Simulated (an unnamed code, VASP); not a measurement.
# How long does r²SCAN take for K2TeBr6?

The system is a crystal of composition K2TeBr6. A relaxation of cell and atoms at the r²SCAN+rVV10 level (9 atoms, 6×6×6 k mesh) finished in 3.0 min in the unnamed code, on 4 threads of an Arm Neoverse V1.

Starting cell: 9 atoms, space group Immm, edges of 8.760 Å, angles of 145°, 128.2° and 64°, 33.24 Å³ per atom. Relaxation of cell and atoms, computed with the unnamed code. Settings: plane waves to 500 eV with PAW; a 6×6×6 k mesh; no spin polarisation. r²SCAN+rVV10 took 3.0 min on 4 threads of an Arm Neoverse V1. Result: relaxed volume 33.25 Å³/atom, gap 0.67 eV.

Starting cell: 9 atoms, space group Immm, edges of 9.263 Å, angles of 146.3°, 131.7° and 60.2°, 36.30 Å³ per atom. Relaxation of cell and atoms, computed with VASP 6.6.1. Settings: plane waves to 500 eV with PAW (Br, K_sv, Te); a 6×6×6 k mesh; no spin polarisation. PBEsol result: relaxed volume 33.34 Å³/atom, gap 0.56 eV.

The r²SCAN+rVV10 run was launched with `dft run input.yaml --threads 4 --pin off --max-ram 4608MiB --backend cpu --events-out ev --progress --plain --runs-dir out`.

Times are wall-clock times, each measured once on a host shared with other jobs, which makes it rough. The times of the unnamed code are those of a development build of December 2026. Gaps are read on the k mesh, which can miss the band edges. Results belong to these settings; their convergence is not shown here.
